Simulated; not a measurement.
# C5H4F3N: results and run times by method

C5H4F3N (SMILES N#CC1CC1C(F)(F)F) has 13 atoms, and is taken here as neutral and with spin multiplicity 1. A run at the CCSD(T)/def2-SVP level (146 basis functions) finished in 2.1 min, on 2 threads of an Intel Xeon at 2.5 GHz (Skylake/Cascade Lake).

Neighbour distances: C–F 1.35 Å, C–N 1.17 Å, C–C 1.44 to 1.52 Å, C–H 1.10 Å. Single points, run with an electronic-structure code. Hardware for each run: 2 threads of an Intel Xeon at 2.5 GHz (Skylake/Cascade Lake).

| Method | Basis | Energy (hartree) | Correlation energy (hartree) | Wall time | Notes |
| --- | --- | --- | --- | --- | --- |
| MP2 | def2-TZVPP (335 functions) | −546.35458 | −1.72853 | 48 s | 9 frozen orbitals |
| CCSD(T) | def2-SVP (146 functions) | −545.42264 | −1.44514 | 2.1 min | 9 frozen orbitals |

No ratio is drawn from the two times, since the runs differ in settings.

Another geometry was used too. Neighbour distances: C–F 1.34 Å, C–N 1.14 Å, C–C 1.42 to 1.51 Å, C–H 1.08 Å. Single point, run with an electronic-structure code. Settings: def2-SVP (146 functions); no search from other starts. r²SCAN-D4 took 6.0 s on 2 threads of an Intel Xeon at 2.5 GHz (Skylake/Cascade Lake). Result: energy −546.50920 hartree, HOMO–LUMO gap 7.61 eV.

The CCSD(T)/def2-SVP run was launched with `dft run input.yaml --threads 2 --pin off --max-ram 5220MiB --events-out events.jsonl --progress --plain --runs-dir runs`.

Times are wall-clock times, each measured once on a shared host, where other jobs can slow it. The times of the program are those of a development build of December 2026. Unless noted, its times include a search for a lower state from other starts. Results belong to these settings; their convergence is not shown here.
